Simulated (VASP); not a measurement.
# How long does r²SCAN take for AuCu?

The system is a crystal of composition AuCu. A relaxation of cell and atoms at the r²SCAN level (2 atoms, 11×11×9 k mesh) finished in 3.0 min in VASP, with 1 MPI rank on an Intel Xeon 6975P-C (Granite Rapids).

Starting cell: 2 atoms, space group P4/mmm, edges of 2.800, 2.800 and 3.670 Å, angles of 90°, 14.39 Å³ per atom. Relaxations of cell and atoms, run with VASP 6.6.1. Settings: plane waves to 600 eV with PAW (Au, Cu); no spin polarisation.
- PBE (16×16×12 mesh): 22 min with 1 MPI rank on an Intel Xeon Platinum 8259CL (Cascade Lake); relaxed volume 15.02 Å³/atom, no gap
- r²SCAN (11×11×9 mesh): 3.0 min with 1 MPI rank on an Intel Xeon 6975P-C (Granite Rapids); relaxed volume 14.58 Å³/atom, no gap

No ratio is drawn from the two times, since the runs differ in hardware and settings. The time of r²SCAN includes a first step with PBE, which took 16 s.

Each step of the r²SCAN run was launched with `mpirun -np 1 vasp_std > vasp.out`.

Times are wall-clock times, each measured once on a host shared with other jobs, which makes it rough. Results belong to these settings; their convergence is not shown here.
